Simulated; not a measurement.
How long does RPA@PBE take for C10H14Br2MnO4?

C10H14Br2MnO4 has 31 atoms, and is taken here as neutral and with spin multiplicity 4, which need not be its ground state. A run at the RPA@PBE/def2-SVP level (361 basis functions) finished in 16 s, on one NVIDIA H100 GPU and 2 threads of an AMD EPYC 7R13 (Zen 3), building on an earlier run.

Neighbour distances include: Mn–Br 2.41 Å, Mn–O 1.91 Å, C–O 1.28 Å, C–C 1.41 to 1.51 Å. Single points, run with an electronic-structure code. Settings: unrestricted; no search from other starts. Each run used one NVIDIA H100 GPU and 2 threads of an AMD EPYC 7R13 (Zen 3).

Method     Basis                      Energy (hartree)  Correlation energy (hartree)  Dipole (D)  Wall time  Notes
PBE-D4     def2-SVP (361 functions)   −6986.86325       –                             –           14 s       started from an earlier run
r²SCAN-D4  def2-TZVP (659 functions)  −6989.79522       –                             0.03        28 s       density fitting; started from an earlier run; also forces
HF         6-31G (235 functions)      −6979.88744       –                             –           14 s
B3LYP-D4   6-31G (235 functions)      −6988.99384       –                             –           13 s
HSE06-D4   def2-TZVP (659 functions)  −6988.54805       –                             –           20 s       density fitting; started from an earlier run
PBE0-D4    def2-SVP (361 functions)   −6987.04392       –                             –           17 s       started from an earlier run
PBE-QIDH   def2-TZVP (659 functions)  −6987.62951       –                             –           29 s       37 frozen orbitals; density fitting; started from an earlier run
MP2        def2-SVP (361 functions)   −6982.50696       −2.80112                      –           19 s       37 frozen orbitals; started from an earlier run
RPA@PBE    def2-SVP (361 functions)   −6983.94758       −4.57677                      –           16 s       37 frozen orbitals; started from an earlier run

No ratio to PBE-D4/def2-SVP is drawn for the higher levels, because of different settings or a start from an earlier run. ⟨S²⟩ of the unrestricted determinant reaches 4.77, against 3.75 for a pure spin state.

The RPA@PBE/def2-SVP run was launched with:
    dft run in.yaml --threads 2 --pin off --events-out ev --progress --plain --max-ram 32768MiB --backend cuda --devices 0, --max-vram 18GiB

Each time is the wall time of a single run on a shared host, where other jobs can slow it. Other jobs may have used the GPU too. The times of the program are those of a development build of December 2026. Results belong to these settings; their convergence is not shown here.
